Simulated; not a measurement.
# How long does CCSD(T) take for CH6GeS?

CH6GeS has 9 atoms, and is taken here with a charge of +1 and with spin multiplicity 2. A run at the CCSD(T)/def2-TZVPP level (205 basis functions) finished in 4.8 s, on one NVIDIA H100 GPU and 2 threads of an AMD EPYC 7R13 (Zen 3). Every run below took under a minute.

Neighbour distances include: Ge–S 2.23 Å, Ge–C 1.95 Å, Ge–H 1.54 Å, S–H 1.34 Å. Single points, run with an electronic-structure code. Settings: unrestricted.

| Method | Basis | Energy (hartree) | Correlation energy (hartree) | Wall time | Hardware | Notes |
| --- | --- | --- | --- | --- | --- | --- |
| PBE-D4 | def2-TZVPP (205 functions) | −2516.07919 | – | 6.0 s | 2 threads, AMD EPYC 7R13 (Zen 3) |  |
| r²SCAN-D4 | def2-TZVPP (205 functions) | −2516.56268 | – | 9.5 s | 2 threads, AMD EPYC 7R13 (Zen 3) |  |
| B3LYP-D4 | def2-TZVPP (205 functions) | −2516.70121 | – | 6.5 s | 2 threads, AMD EPYC 7R13 (Zen 3) |  |
| PBE0-D4 | def2-TZVPP (205 functions) | −2516.17339 | – | 6.0 s | 2 threads, AMD EPYC 7R13 (Zen 3) |  |
| ωB97M-V | def2-TZVPP (205 functions) | −2516.44141 | – | 16 s | 2 threads, AMD EPYC 7R13 (Zen 3) |  |
| B2PLYP | def2-TZVPP (205 functions) | −2516.08116 | – | 11 s | 2 threads, AMD EPYC 7R13 (Zen 3) | 15 frozen orbitals |
| MP2 | def2-QZVPP (396 functions) | −2514.93259 | −0.86928 | 4.7 s | 1 × NVIDIA H100 + 2 threads, AMD EPYC 7R13 (Zen 3) | 15 frozen orbitals |
| CCSD(T) | def2-TZVPP (205 functions) | −2514.65923 | −0.65179 | 4.8 s | 1 × NVIDIA H100 + 2 threads, AMD EPYC 7R13 (Zen 3) | 15 frozen orbitals |

No ratio to PBE-D4/def2-TZVPP is drawn for the higher levels, because of different hardware or settings or searches for a lower state.

The CCSD(T)/def2-TZVPP run was launched with `dft run in.yaml --threads 2 --pin off --events-out ev --progress --plain --max-ram 22528MiB --backend cuda --devices 0, --max-vram 18GiB`.

Times are wall-clock times, each measured once on a host shared with other jobs, which makes it rough. Other jobs may have used the GPU too. The times of the program are those of a development build of December 2026. Unless noted, its times include a search for a lower state from other starts. The results hold for the settings shown, and need not be converged.
